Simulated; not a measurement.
# What PBEsol and r²SCAN cost for Cs2PdF6

The system is a crystal of composition Cs2PdF6. A relaxation of cell and atoms at the r²SCAN+rVV10 level (9 atoms, 6×6×4 k mesh) took 1.9 min, on 4 threads of an Arm Neoverse N1. Every run below took under five minutes.

Starting cell: 9 atoms, space group P-31m, edges of 6.562, 6.562 and 5.102 Å, angles of 90°, 90° and 120°, 21.14 Å³ per atom. Relaxation of cell and atoms, run with an electronic-structure code. Settings: plane waves to 500 eV with PAW; a 6×6×4 k mesh; no spin polarisation. r²SCAN+rVV10 took 1.9 min on 4 threads of an Arm Neoverse N1. Result: relaxed volume 20.80 Å³/atom, gap 2.80 eV.

Starting cell: 9 atoms, space group P-31m, edges of 6.044, 6.044 and 5.671 Å, angles of 90°, 90° and 120°, 19.93 Å³ per atom. Relaxation of cell and atoms, run with an electronic-structure code. Settings: plane waves to 420 eV with PAW; a 6×6×4 k mesh; no spin polarisation. PBEsol took 98 s on 4 threads of an Arm Neoverse N1. Result: relaxed volume 21.14 Å³/atom, gap 2.26 eV.

The r²SCAN+rVV10 run was launched with `dft run input.yaml --threads 4 --pin off --max-ram 4608MiB --backend cpu --events-out ev --progress --plain --runs-dir out`.

Each time is the wall time of a single run on a host shared with other jobs, which makes it rough. The program was a development build of December 2026, and later builds may differ in speed. Gaps are read on the k mesh, which can miss the band edges. Results belong to these settings; their convergence is not shown here.
